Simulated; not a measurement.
# Timings for C8H7B: r²SCAN, CCSD(T) and more

C8H7B (SMILES C#CB1C=CC=CC=C1) has 16 atoms, and is taken here as neutral and with spin multiplicity 1. A run at the CCSD(T)/def2-SVP level (161 basis functions) took 60 s, on 4 threads of an Arm Neoverse V1.

Neighbour distances: C–C 1.22 to 1.43 Å, B–C 1.53 to 1.54 Å, C–H 1.07 to 1.10 Å. Single points, run with an electronic-structure code. Hardware for each run: 4 threads of an Arm Neoverse V1.
- MP2 (def2-TZVPP, 377 functions; 9 frozen orbitals): 15 s; energy −333.08087 hartree, correlation energy −1.33448 hartree
- CCSD(T) (def2-SVP, 161 functions; 9 frozen orbitals): 60 s; energy −332.59994 hartree, correlation energy −1.21451 hartree

No cost ratio is given, since the runs differ in settings.

Another geometry was used too. Neighbour distances: C–C 1.20 to 1.42 Å, B–C 1.52 to 1.53 Å, C–H 1.05 to 1.09 Å. Single point, computed with an electronic-structure code. Settings: def2-SVP (161 functions); no search from other starts. r²SCAN-D4 took 2.5 s on 4 threads of an Arm Neoverse V1. Result: energy −333.38480 hartree.

The CCSD(T)/def2-SVP run was launched with `dft run input.yaml --threads 4 --pin off --max-ram 7830MiB --events-out events.jsonl --progress --plain --runs-dir runs`.

Times are wall-clock times, each measured once on a shared host, where other jobs can slow it. The times of the program are those of a development build of December 2026. Unless noted, its times include a search for a lower state from other starts. Results belong to these settings; their convergence is not shown here.
